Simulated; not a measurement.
# What r²SCAN and CCSD(T) cost for CH4BrSi

CH4BrSi has 7 atoms, and is taken here with a charge of +1 and with spin multiplicity 1. A run at the CCSD(T)/def2-TZVP level (140 basis functions) finished in 82 s, on 1 thread of an AMD EPYC (Zen 3).

Neighbour distances: Si–Br 2.61 Å, C–Br 1.96 Å, Si–H 1.49 Å, C–H 1.09 Å. Single points, run with an electronic-structure code. Each run used 1 thread of an AMD EPYC (Zen 3).

| Method | Basis | Energy (hartree) | Wall time | Notes |
| --- | --- | --- | --- | --- |
| r²SCAN-D4 | def2-SVP (84 functions) | −2903.31547 | 4.8 s | no search from other starts |
| HF | STO-3G (36 functions) | −2869.78132 | 0.69 s |  |

No cost ratio is given, since the runs differ in settings.

Another geometry was used too. Neighbour distances: Si–Br 2.41 Å, C–Br 1.99 Å, Si–H 1.53 Å, C–H 1.09 to 1.10 Å. Single point, computed with an electronic-structure code. Settings: def2-TZVP (140 functions). CCSD(T) (15 frozen orbitals) took 82 s on 1 thread of an AMD EPYC (Zen 3). Result: energy −2901.85093 hartree, correlation energy −0.59327 hartree.

The CCSD(T)/def2-TZVP run was launched with `dft run input.yaml --threads 1 --pin off --max-ram 2610MiB --events-out events.jsonl --progress --plain --runs-dir runs`.

Times are wall-clock times, each measured once on a host shared with other jobs, which makes it rough. The times of the program are those of a development build of December 2026. Unless noted, its times include a search for a lower state from other starts. Results belong to these settings; their convergence is not shown here.
